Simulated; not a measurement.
What PBE and HSE06 cost for AlSi63C64H

The system is a supercell of composition AlSi63C64H. A run at the HSE06 level (129 atoms, 1×1×1 shifted k mesh) needed 26 s, on one NVIDIA H100 GPU and 4 threads of an AMD EPYC 7R13 (Zen 3), building on an earlier run. Every run below took under a minute.

Cell: 129 atoms, edges of 12.388 Å, angles of 60°, 10.42 Å³ per atom. Single points with forces, computed with an electronic-structure code. Settings: no spin polarisation. Each run used one NVIDIA H100 GPU and 4 threads of an AMD EPYC 7R13 (Zen 3).

Method  Basis                         k mesh         Gap (eV)  Largest force (eV/Å)  Wall time  Notes
PBE     PAW (an earlier set), 420 eV  2×2×2 shifted  1.65      0.237                 15 s       started from an earlier run; also populations and analysis of states
r²SCAN  PAW (an earlier set), 500 eV  2×2×2 shifted  2.00      0.324                 11 s
HSE06   PAW (an earlier set), 420 eV  1×1×1 shifted  2.55      0.294                 26 s       started from an earlier run; also populations and analysis of states

No ratio to PBE is drawn for r²SCAN or HSE06, since the runs differ in settings.

Each time is the wall time of a single run on a shared host, where other jobs can slow it. Other jobs may have used the GPU too. The program was a development build of December 2026, and later builds may differ in speed. Gaps lie between the cell's highest filled and lowest empty level on the k mesh. The results hold for the settings shown, and need not be converged.
